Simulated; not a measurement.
What PBE and r²SCAN cost for MoRu5

The system is a crystal of composition MoRu5. A run at the r²SCAN level (6 atoms, 12×12×10 k mesh) needed 87 s, on 4 threads of an Intel Xeon Platinum 8488C (Sapphire Rapids). Every run below took under five minutes.

Cell: 6 atoms, space group P-62m, edges of 4.754, 4.754 and 4.316 Å, angles of 90°, 90° and 120°, 14.08 Å³ per atom. Single points with forces and stress, computed with an electronic-structure code. Settings: no spin polarisation. Hardware for each run: 4 threads of an Intel Xeon Platinum 8488C (Sapphire Rapids).

Method  Basis        k mesh    Gap (eV)  Pressure (GPa)  Largest force (eV/Å)  Wall time  Notes
PBE     PAW, 420 eV  6×6×4     none      −0.1            0.014                 3.8 s
r²SCAN  PAW, 500 eV  12×12×10  none      −5.9            0.044                 87 s       also bands on a path, DOS, Bader charges, populations and fields on a grid

No ratio is drawn from the two times, since the runs differ in settings.

The r²SCAN run was launched with:
    dft run input.yaml --threads 4 --pin off --max-ram 8192MiB --backend cpu --events-out ev --progress --plain --runs-dir out

Each time is the wall time of a single run on a host shared with other jobs, which makes it rough. The times of the program are those of a development build of December 2026. The results hold for the settings shown, and need not be converged.
